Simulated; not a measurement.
# How long does B3LYP take for AlBSiH5?

AlBSiH5 has 8 atoms, and is taken here as neutral and with spin multiplicity 2. A run at the B3LYP-D4/def2-TZVPP level (185 basis functions) took 5.5 s, on 2 threads of an Arm Neoverse V1. Every run below took under a minute.

Neighbour distances: B–Si 2.00 Å, Al–B 2.11 Å, Si–H 1.49 to 1.51 Å, B–H 1.19 to 1.24 Å. Single points, computed with an electronic-structure code. Settings: def2-TZVPP (185 functions); unrestricted. Hardware for each run: 2 threads of an Arm Neoverse V1.

| Method | Energy (hartree) | Wall time |
| --- | --- | --- |
| PBE-D4 | −559.40829 | 3.6 s |
| r²SCAN-D4 | −559.66469 | 9.5 s |
| B3LYP-D4 | −559.80233 | 5.5 s |
| PBE0-D4 | −559.46778 | 5.5 s |
| ωB97M-V | −559.66766 | 17 s |

No ratio to PBE-D4 is drawn for the higher levels, because of searches for a lower state.

The B3LYP-D4 run was launched with `dft run in.yaml --threads 2 --pin off --events-out ev --progress --plain --max-ram 4352MiB`.

Times are wall-clock times, each measured once on a host shared with other jobs, which makes it rough. The times of the program are those of a development build of December 2026. Unless noted, its times include a search for a lower state from other starts. The results hold for the settings shown, and need not be converged.
